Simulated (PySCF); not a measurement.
What LC-ωPBE and PBE0 cost for C4H13GeP

C4H13GeP (SMILES C[C](C)(C)[GeH2][PH2]) has 19 atoms, and is taken here as neutral and with spin multiplicity 1. A TDDFT calculation at the PBE0/def2-SVPD level (246 basis functions) took 97 s in PySCF, on 1 thread of an Arm Neoverse N1. Every run below took under five minutes.

Neighbour distances include: Ge–P 2.31 Å, Ge–C 2.02 Å, C–C 1.52 Å, Ge–H 1.52 Å. TDDFT calculations with polarisability, run with PySCF 2.14.0 (with in-house routines). Settings: def2-SVPD (246 functions); density fitting. Hardware for each run: 1 thread of an Arm Neoverse N1.

Method   Lowest singlet excitation (eV)  HOMO–LUMO gap (eV)  Wall time  Notes
LC-ωPBE  6.85                            11.87               1.7 min    3 singlets
PBE0     6.54                            7.52                97 s       6 singlets and 2 triplets; also fields on a grid

No ratio is drawn from the two times, since the runs differ in settings.

Each time is the wall time of a single run on a host shared with other jobs, which makes it rough. The results hold for the settings shown, and need not be converged.
